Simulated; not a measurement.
C4H12N2 at 11 levels of theory: results, times and hardware

C4H12N2 (SMILES CNCCNC) has 18 atoms, and is taken here as neutral and with spin multiplicity 1. A run at the CCSD(T)/def2-SVP level (144 basis functions) finished in 22 s, on 4 threads of an Arm Neoverse V2. Every run below took under a minute.

Neighbour distances: C–N 1.44 to 1.45 Å, C–C 1.51 Å, N–H 1.01 Å, C–H 1.09 to 1.11 Å. Single points, computed with an electronic-structure code. Each one ran with 4 threads of an Arm Neoverse V2.

Method     Basis                       Energy (hartree)  Correlation energy (hartree)  HOMO–LUMO gap (eV)  Dipole (D)  Wall time  Notes
LDA        def2-TZVPP (354 functions)  −266.82492        –                             4.96                –           1.9 s
BLYP-D4    def2-TZVPP (354 functions)  −269.12398        –                             4.96                –           2.9 s
B97M-V     def2-TZVPP (354 functions)  −269.21900        –                             5.70                –           13 s
r²SCAN-D4  def2-TZVPP (354 functions)  −269.07320        –                             6.02                1.46        7.0 s      also forces
HSE06-D4   def2-TZVPP (354 functions)  −268.90554        –                             6.50                –           4.5 s
PBE0-D4    def2-TZVPP (354 functions)  −268.92232        –                             7.28                –           4.1 s
ωB97X-V    def2-TZVPP (354 functions)  −269.15884        –                             11.57               –           11 s
B2PLYP     def2-TZVPP (354 functions)  −268.99188        –                             –                   –           9.5 s      6 frozen orbitals
MP2        def2-TZVPP (354 functions)  −268.56744        −1.13131                      –                   –           6.5 s      6 frozen orbitals
RPA@PBE    def2-TZVPP (354 functions)  −269.24731        −1.87054                      –                   –           15 s       6 frozen orbitals
CCSD(T)    def2-SVP (144 functions)    −268.15908        −1.02092                      –                   –           22 s       6 frozen orbitals

At the same numerical settings on the same kind of machine, B2PLYP/def2-TZVPP took about 5.1 times as long as LDA/def2-TZVPP, MP2/def2-TZVPP about 3.5 times and RPA@PBE/def2-TZVPP about 7.8 times. No ratio to LDA/def2-TZVPP is drawn for r²SCAN-D4/def2-TZVPP or CCSD(T)/def2-SVP, since the runs differ in settings.

The CCSD(T)/def2-SVP run was launched with:
    dft run in.yaml --threads 4 --pin off --events-out ev --progress --plain --max-ram 11315MiB

Each time is the wall time of a single run on a shared host, where other jobs can slow it. The program was a development build of December 2026, and later builds may differ in speed. Unless noted, its times include a search for a lower state from other starts. Results belong to these settings; their convergence is not shown here.
